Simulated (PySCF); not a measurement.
# Timings for C8H16OP: ωB97X-D and PBE0

C8H16OP (SMILES CC[P+]1(C)CCC(=O)CC1) has 26 atoms, and is taken here with a charge of +1 and with spin multiplicity 1. An NMR calculation at the PBE0/pcSseg-1 level (257 basis functions) finished in 68 s in PySCF, on 1 thread of an Arm Neoverse V2. Every run below took under five minutes.

Neighbour distances: C–P 1.80 to 1.83 Å, C–O 1.20 Å, C–C 1.52 to 1.54 Å, C–H 1.10 Å. NMR calculations, run with PySCF 2.14.0 (with in-house routines). Settings: pcSseg-1 (257 functions); density fitting. Hardware for each run: 1 thread of an Arm Neoverse V2.

| Method | Mean C shielding (ppm) | Mean H shielding (ppm) | HOMO–LUMO gap (eV) | Wall time | Notes |
| --- | --- | --- | --- | --- | --- |
| PBE0 | 140.6 | 29.12 | 6.62 | 68 s | continuum solvent, chloroform |
| ωB97X-D | 142.3 | 29.32 | 10.25 | 85 s |  |

No cost ratio is given, since the runs differ in settings.

Times are wall-clock times, each measured once on a shared host, where other jobs can slow it. The results hold for the settings shown, and need not be converged.
